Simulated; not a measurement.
# The cost of calculations on TiSn8O16

The system is a supercell of composition TiSn8O16 with a charge of +3 per cell. A run at the r²SCAN level (25 atoms, 1×1×1 shifted k mesh) needed 11 s, on 8 threads of an Intel Xeon Platinum 8488C (Sapphire Rapids). Every run below took under a minute.

Cell: 25 atoms, edges of 6.827, 6.827 and 6.476 Å, angles of 90°, 12.07 Å³ per atom. Single points with forces, computed with an electronic-structure code. Settings: a 1×1×1 shifted k mesh; spin-polarised; total moment held. Each run used 8 threads of an Intel Xeon Platinum 8488C (Sapphire Rapids).
- LDA (plane waves to 420 eV with PAW (an earlier set)): 5.1 s; gap 0.11 eV, net moment 1.00 μB
- PBE (plane waves to 550 eV with PAW (an earlier set)): 7.3 s; gap 0.17 eV, largest force 0.028 eV/Å, net moment 1.00 μB
- r²SCAN (plane waves to 500 eV with PAW (an earlier set)): 11 s; gap 0.33 eV, largest force 0.309 eV/Å, net moment 1.00 μB

No ratio to PBE is drawn for r²SCAN, since the runs differ in settings.

The r²SCAN run was launched with `dft run input.yaml --threads 8 --pin off --max-ram 18841MiB --backend cpu --events-out ev --progress --plain --runs-dir out`.

Times are wall-clock times, each measured once on a host shared with other jobs, which makes it rough. The times of the program are those of a development build of December 2026. With spin, its times can include a search for a lower state. Gaps lie between the cell's highest filled and lowest empty level on the k mesh. The 1×1×1 mesh is coarse, and a denser one would cost more. Some runs may not have reached the lowest state. Results belong to these settings; their convergence is not shown here.
